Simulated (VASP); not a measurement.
# CrCdF6: results and run times by method

The system is a slab of composition CrCdF6. A run at the r²SCAN+U level (8 atoms, 4×4×1 k mesh) took 60 min in VASP, with 1 MPI rank on an AMD EPYC (Zen 5).

Cell: 8 atoms, edges of 5.316, 5.410 and 13.022 Å, angles of 90°, 90° and 117.5°. Single point with forces and stress, run with VASP 6.6.1. Settings: plane waves to 520 eV with PAW (Cd, Cr_pv, F); a 4×4×1 shifted k mesh; no spin polarisation. PBE took 4.0 min with 1 MPI rank on an Intel Xeon 6975P-C (Granite Rapids). Result: gap 0.06 eV, largest force 5.180 eV/Å.

The forces show that the atoms are well away from equilibrium.

Another structure of this composition: 8 atoms, edges of 5.176, 5.346 and 13.136 Å, angles of 90°, 90° and 60.5°. Single point with forces, stress and populations, computed with VASP 6.6.1. Settings: plane waves to 580 eV with PAW (Cd, Cr_pv, F); a 4×4×1 k mesh; spin-polarised. r²SCAN+U (U = 6.54 eV on Cr) took 60 min with 1 MPI rank on an AMD EPYC (Zen 5). Result: gap 0.02 eV, largest force 4.800 eV/Å, net moment 1.99 μB.

The forces show that the atoms are well away from equilibrium. The time of r²SCAN+U includes a first step with PBE, which took 17 min.

Each step of the r²SCAN+U run was launched with `mpirun -np 1 vasp_std > vasp.out`.

Times are wall-clock times, each measured once on a host shared with other jobs, which makes it rough. Gaps lie between the cell's highest filled and lowest empty level on the k mesh. The results hold for the settings shown, and need not be converged.
